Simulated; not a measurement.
# How long does PBE0 take for SnSi2H8O2?

SnSi2H8O2 (SMILES [SiH3]O[SiH2][O][SnH3]) has 13 atoms, and is taken here as neutral and with spin multiplicity 3, which need not be its ground state. A run at the PBE0/def2-SVPD level (190 basis functions) needed 28 s, on 2 threads of an Arm Neoverse V2. Every run below took under a minute.

Neighbour distances: Sn–O 2.00 Å, Si–O 1.64 to 1.67 Å, Sn–H 1.71 Å, Si–H 1.49 to 1.50 Å. Single point, run with an electronic-structure code. Settings: def2-SVPD (190 functions); unrestricted; core potential. PBE0 took 28 s on 2 threads of an Arm Neoverse V2. Result: energy −947.72516 hartree.

Another geometry was used too. Neighbour distances: Sn–O 1.95 Å, Si–O 1.60 to 1.62 Å, Sn–H 1.66 to 1.67 Å, Si–H 1.45 to 1.48 Å. Single point, computed with an electronic-structure code. Settings: def2-SVP (130 functions); unrestricted; no search from other starts; core potential. r²SCAN-D4 took 8.1 s on 2 threads of an Arm Neoverse V2. Result: energy −948.06073 hartree.

The PBE0/def2-SVPD run was launched with `dft run input.yaml --threads 2 --pin off --max-ram 6090MiB --events-out events.jsonl --progress --plain --runs-dir runs`.

Each time is the wall time of a single run on a shared host, where other jobs can slow it. The times of the program are those of a development build of December 2026. Unless noted, its times include a search for a lower state from other starts. Results belong to these settings; their convergence is not shown here.
